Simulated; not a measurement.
# C4H10Si at 2 levels of theory: results, times and hardware

C4H10Si has 15 atoms, and is taken here with a charge of +1 and with spin multiplicity 2. A run at the B2PLYP/def2-TZVPP level (306 basis functions) finished in 6.0 s, on 4 threads of an Arm Neoverse V2. Every run below took under a minute.

Neighbour distances: Si–C 1.86 Å, C–C 1.34 to 1.50 Å, Si–H 1.49 Å, C–H 1.09 to 1.10 Å. Single points, computed with an electronic-structure code. Each one ran with 4 threads of an Arm Neoverse V2.
- LDA (ANO-RCC-VTZP, 294 functions; restricted open-shell): 13 s; energy −445.63097 hartree
- B2PLYP (def2-TZVPP, 306 functions; 9 frozen orbitals; unrestricted; no search from other starts): 6.0 s; energy −447.36739 hartree

No cost ratio is given, since the runs differ in settings.

The B2PLYP/def2-TZVPP run was launched with `dft run in.yaml --threads 4 --pin off --events-out ev --progress --plain --max-ram 10444MiB`.

Each time is the wall time of a single run on a host shared with other jobs, which makes it rough. The times of the program are those of a development build of December 2026. Unless noted, its times include a search for a lower state from other starts. Results belong to these settings; their convergence is not shown here.
